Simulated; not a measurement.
The cost of calculations on Zr3O4

Zr3O4 has 7 atoms, and is taken here with a charge of +1 and with spin multiplicity 2. A run at the RPA@PBE/def2-TZVP level (244 basis functions) finished in 21 s, on 4 threads of an Arm Neoverse V1, building on an earlier run. Every run below took under a minute.

Neighbour distances: Zr–Zr 2.70 to 3.02 Å, Zr–O 1.94 to 2.13 Å, O–O 1.47 Å. Single points, computed with an electronic-structure code. Settings: unrestricted; no search from other starts. Hardware for each run: 4 threads of an Arm Neoverse V1.

Method     Basis                      Energy (hartree)  Correlation energy (hartree)  Wall time  Notes
BLYP-D4    def2-TZVP (244 functions)  −442.04339        –                             28 s       core potential; started from an earlier run
PBE-D4     def2-TZVP (244 functions)  −441.89391        –                             23 s       core potential; started from an earlier run; also forces
r²SCAN-D4  def2-TZVP (244 functions)  −442.06172        –                             54 s       core potential; started from an earlier run
HF         STO-3G (101 functions)     −10805.32726      –                             8.0 s
LC-ωPBE    def2-TZVP (244 functions)  −441.91958        –                             35 s       core potential; started from an earlier run
PBE0-D4    def2-TZVP (244 functions)  −441.76669        –                             37 s       core potential; started from an earlier run
B2PLYP     def2-TZVP (244 functions)  −441.64472        –                             42 s       4 frozen orbitals; core potential; started from an earlier run
MP2        def2-TZVP (244 functions)  −440.88396        −1.81592                      26 s       4 frozen orbitals; core potential; started from an earlier run
RPA@PBE    def2-TZVP (244 functions)  −441.62498        −2.72945                      21 s       4 frozen orbitals; core potential; started from an earlier run

No ratio to PBE-D4/def2-TZVP is drawn for the higher levels, since the runs differ in settings. ⟨S²⟩ of the unrestricted determinant reaches 1.93, against 0.75 for a pure spin state.

The RPA@PBE/def2-TZVP run was launched with:
    dft run in.yaml --threads 4 --pin off --events-out ev --progress --plain --max-ram 4787MiB

Times are wall-clock times, each measured once on a host shared with other jobs, which makes it rough. The times of the program are those of a development build of December 2026. Results belong to these settings; their convergence is not shown here.
